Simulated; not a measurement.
# How long does CCSD(T) take for C4H9GeN?

C4H9GeN (SMILES C[CH]([GeH3])CC#N) has 15 atoms, and is taken here as neutral and with spin multiplicity 1. A run at the CCSD(T)/def2-SVP level (147 basis functions) finished in 66 s, on 2 threads of an Arm Neoverse V1. Every run below took under five minutes.

Neighbour distances include: Ge–C 1.97 Å, C–N 1.16 Å, C–C 1.46 to 1.54 Å, Ge–H 1.54 Å. Single points, run with an electronic-structure code. Each run used 2 threads of an Arm Neoverse V1.
- MP2 (def2-TZVPP, 329 functions; 14 frozen orbitals): 19 s; energy −2287.71746 hartree, correlation energy −1.12683 hartree
- CCSD(T) (def2-SVP, 147 functions; 14 frozen orbitals): 66 s; energy −2287.12276 hartree, correlation energy −1.03167 hartree

No ratio is drawn from the two times, since the runs differ in settings.

Another geometry was used too. Neighbour distances include: Ge–C 1.99 Å, C–N 1.14 Å, C–C 1.44 to 1.53 Å, Ge–H 1.49 to 1.50 Å. Single point, run with an electronic-structure code. Settings: def2-SVP (147 functions); no search from other starts. r²SCAN-D4 took 2.0 s on 4 threads of an Arm Neoverse V1. Result: energy −2289.01426 hartree.

The CCSD(T)/def2-SVP run was launched with `dft run input.yaml --threads 2 --pin off --max-ram 5220MiB --events-out events.jsonl --progress --plain --runs-dir runs`.

Times are wall-clock times, each measured once on a shared host, where other jobs can slow it. The times of the program are those of a development build of December 2026. Unless noted, its times include a search for a lower state from other starts. The results hold for the settings shown, and need not be converged.
